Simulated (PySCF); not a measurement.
# Timings for C14H6N4: KT3, HSE06 and more

C14H6N4 (SMILES c1cc2cc3nc4cnncc4c4nc(c1)c2=c34) has 24 atoms, and is taken here as neutral and with spin multiplicity 1. An NMR calculation at the HSE06/pcseg-0 level (174 basis functions) finished in 26 s in PySCF, on 1 thread of an Arm Neoverse V1.

Neighbour distances: N–N 1.28 Å, C–N 1.31 to 1.39 Å, C–C 1.37 to 1.49 Å, C–H 1.07 to 1.08 Å. NMR calculations, computed with PySCF 2.14.0 (with in-house routines). Settings: density fitting. Each run used 1 thread of an Arm Neoverse V1.

| Method | Basis | Mean C shielding (ppm) | Mean H shielding (ppm) | HOMO–LUMO gap (eV) | Wall time |
| --- | --- | --- | --- | --- | --- |
| KT3 | pcSseg-1 (336 functions) | 44.1 | 25.08 | 0.55 | 34 s |
| PW91 | STO-3G (96 functions) | 113.5 | 25.47 | 0.24 | 7.8 s |
| HSE06 | pcseg-0 (174 functions) | 65.9 | 25.37 | 0.89 | 26 s |

No ratio to KT3/pcSseg-1 is drawn for HSE06/pcseg-0, since the runs differ in settings.

Each time is the wall time of a single run on a shared host, where other jobs can slow it. Results belong to these settings; their convergence is not shown here.
